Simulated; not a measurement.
# C4H6FGa: results and run times by method

C4H6FGa (SMILES C#C[CH](F)[GaH][CH3]) has 12 atoms, and is taken here as neutral and with spin multiplicity 1. A run at the CCSD(T)/def2-SVP level (132 basis functions) needed 29 s, on 2 threads of an Intel Xeon Platinum 8259CL (Cascade Lake). Every run below took under a minute.

Neighbour distances include: Ga–C 1.96 to 2.02 Å, C–F 1.38 Å, C–C 1.22 to 1.45 Å, Ga–H 1.57 Å. Single points, run with an electronic-structure code. Hardware for each run: 2 threads of an Intel Xeon Platinum 8259CL (Cascade Lake).
- MP2 (def2-TZVPP, 287 functions; 14 frozen orbitals): 14 s; energy −2178.78521 hartree, correlation energy −1.12536 hartree
- CCSD(T) (def2-SVP, 132 functions; 14 frozen orbitals): 29 s; energy −2178.10725 hartree, correlation energy −0.99495 hartree

No ratio is drawn from the two times, since the runs differ in settings.

The CCSD(T)/def2-SVP run was launched with `dft run input.yaml --threads 2 --pin off --max-ram 5220MiB --events-out events.jsonl --progress --plain --runs-dir runs`.

Each time is the wall time of a single run on a host shared with other jobs, which makes it rough. The times of the program are those of a development build of December 2026. Unless noted, its times include a search for a lower state from other starts. Results belong to these settings; their convergence is not shown here.
